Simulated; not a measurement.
# The cost of calculations on CH3AlClSi

CH3AlClSi has 7 atoms, and is taken here with a charge of +1 and with spin multiplicity 1. A run at the CCSD(T)/def2-TZVPP level (199 basis functions) needed 46 s, on 2 threads of an Arm Neoverse V1. Every run below took under a minute.

Neighbour distances include: Si–Cl 1.98 Å, Si–C 1.72 Å, Al–C 1.82 Å, Si–H 1.47 Å. Single points, computed with an electronic-structure code. Settings: def2-TZVPP (199 functions). Each one ran with 2 threads of an Arm Neoverse V1.
- PBE-D4: 4.6 s; energy −1031.28454 hartree
- r²SCAN-D4: 6.0 s; energy −1031.69879 hartree
- B3LYP-D4: 5.5 s; energy −1031.87547 hartree
- PBE0-D4: 5.5 s; energy −1031.37335 hartree, HOMO–LUMO gap 5.41 eV
- ωB97M-V: 13 s; energy −1031.73055 hartree
- CCSD(T) (16 frozen orbitals): 46 s; energy −1030.34433 hartree, correlation energy −0.57931 hartree

On like hardware and at like settings, r²SCAN-D4 took about 1.3 times as long as PBE-D4, ωB97M-V about 2.8 times and CCSD(T) about 10 times.

The CCSD(T) run was launched with `dft run in.yaml --threads 2 --pin off --events-out ev --progress --plain --max-ram 4352MiB`.

Times are wall-clock times, each measured once on a shared host, where other jobs can slow it. The program was a development build of December 2026, and later builds may differ in speed. Unless noted, its times include a search for a lower state from other starts. Results belong to these settings; their convergence is not shown here.
